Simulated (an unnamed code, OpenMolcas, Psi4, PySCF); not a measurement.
# What B3LYP cost for C2H7BO

C2H7BO (SMILES CBOC) has 11 atoms, and is taken here as neutral and with spin multiplicity 1.

Neighbour distances include: C–O 1.41 Å, B–O 1.35 Å, B–C 1.56 Å, C–H 1.09 to 1.10 Å. Single points, run with the unnamed code. Settings: cc-pVDZ (91 functions). Hardware for each run: 1 thread of an Arm Neoverse V2.

| Method | Energy (hartree) | Correlation energy (hartree) | HOMO–LUMO gap (eV) | Wall time | Notes |
| --- | --- | --- | --- | --- | --- |
| BLYP | −180.45214 | – | 6.27 | 5.7 s |  |
| revPBE | −180.48102 | – | 6.27 | 5.7 s |  |
| r²SCAN | −180.43338 | – | 6.92 | 9.9 s |  |
| HF | −179.41086 | – | 16.13 | 2.1 s |  |
| B3LYP | −180.55016 | – | 8.29 | 5.7 s |  |
| PBE0 | −180.32464 | – | 8.75 | 5.4 s |  |
| ωB97M-V | −180.44621 | – | 13.15 | 50 s |  |
| B2PLYP | −180.34575 | – | – | 8.1 s | 4 frozen orbitals |
| MP2 | −179.97022 | −0.55936 | – | 2.4 s | 4 frozen orbitals |
| RPA@PBE | −180.30781 | −0.92923 | – | 11 s | 4 frozen orbitals |
| CCSD(T) | −180.03527 | −0.62441 | – | 21 s | 4 frozen orbitals |

With matching settings and hardware, B2PLYP took about 1.4 times as long as BLYP, MP2 about 0.42 times and RPA@PBE about 1.9 times. A ratio under one can come from fewer iterations or a quieter host. No ratio to BLYP is drawn for CCSD(T), since the runs differ in settings. MP2 gives 90 % of the correlation energy of CCSD(T).

The geometry is the same as above. Single points, computed with Psi4 1.11.

| Method | Basis | Energy (hartree) | Correlation energy (hartree) | HOMO–LUMO gap (eV) | Dipole (D) | Hardware | Notes |
| --- | --- | --- | --- | --- | --- | --- | --- |
| BP86 | def2-SVP (91 functions) | −180.39457 | – | 6.28 | 1.10 | 1 thread, Intel Xeon 6975P-C (Granite Rapids) | density fitting |
| HF | cc-pVDZ (91 functions) | −179.41086 | – | 16.13 | 1.19 | 1 thread, Intel Xeon 6975P-C (Granite Rapids) |  |
| PBE0-D4 | def2-TZVP (166 functions) | −180.39180 | – | 8.62 | 1.03 | 1 thread, Intel Xeon Platinum 8259CL (Cascade Lake) | density fitting |
| DSD-PBEP86 | cc-pVDZ (91 functions) | −180.15386 | – | – | – | 1 thread, Intel Xeon Platinum 8559C (Emerald Rapids) | 4 frozen orbitals; density fitting for correlation |
| MP2 | cc-pVDZ (91 functions) | −179.97022 | −0.55936 | – | – | 1 thread, Intel Xeon 6975P-C (Granite Rapids) | 4 frozen orbitals |
| MP3 | cc-pVDZ (91 functions) | −180.00907 | −0.59821 | – | – | 1 thread, Intel Xeon Platinum 8559C (Emerald Rapids) | 4 frozen orbitals |
| CCSD | cc-pVDZ (91 functions) | −180.01912 | −0.60826 | – | – | 1 thread, Intel Xeon 6975P-C (Granite Rapids) | 4 frozen orbitals |

MP2/cc-pVDZ gives 92 % of the correlation energy of CCSD/cc-pVDZ.

Another geometry was used too. Neighbour distances include: C–O 1.40 Å, B–O 1.35 Å, B–C 1.56 Å, C–H 1.10 Å. NMR calculations, run with PySCF 2.14.0 (with in-house routines). Settings: pcSseg-2 (242 functions); density fitting. Each run used 1 thread of an Arm Neoverse V2.

| Method | Mean C shielding (ppm) | Mean H shielding (ppm) | HOMO–LUMO gap (eV) |
| --- | --- | --- | --- |
| PBE | 142.9 | 28.47 | 6.06 |
| B3LYP | 143.6 | 28.75 | 8.06 |

Neighbour distances include: C–O 1.41 Å, B–O 1.35 Å, B–C 1.56 Å, C–H 1.09 to 1.10 Å. Single points, computed with OpenMolcas 26.06. Settings: cc-pVDZ (91 functions). Each run used 1 thread of an AMD EPYC 7R43 (Zen 3).

| Method | Energy (hartree) | Correlation energy (hartree) | HOMO–LUMO gap (eV) | Dipole (D) | Notes |
| --- | --- | --- | --- | --- | --- |
| PBE | −180.29504 | – | 6.21 | 1.02 | also forces |
| r²SCAN | −180.43338 | – | 6.92 | 1.04 | also forces |
| HF | −179.41086 | – | 16.13 | 1.19 | also forces |
| PBE0 | −180.32464 | – | 8.75 | 1.06 | also forces |
| B2PLYP | −180.34575 | – | – | – | 4 frozen orbitals |
| MP2 | −179.97022 | −0.55936 | – | – | 4 frozen orbitals |
| CCSD(T) | −180.03527 | −0.62441 | – | – | 4 frozen orbitals |

MP2 gives 90 % of the correlation energy of CCSD(T).

The CCSD(T)/cc-pVDZ (OpenMolcas) run was launched with `pymolcas calc.inp > calc.log`.

Each time is the wall time of a single run on a shared host, where other jobs can slow it. The unnamed code was a development build of December 2026, and later builds may differ in speed. Unless noted, its times include a search for a lower state from other starts. The results hold for the settings shown, and need not be converged.
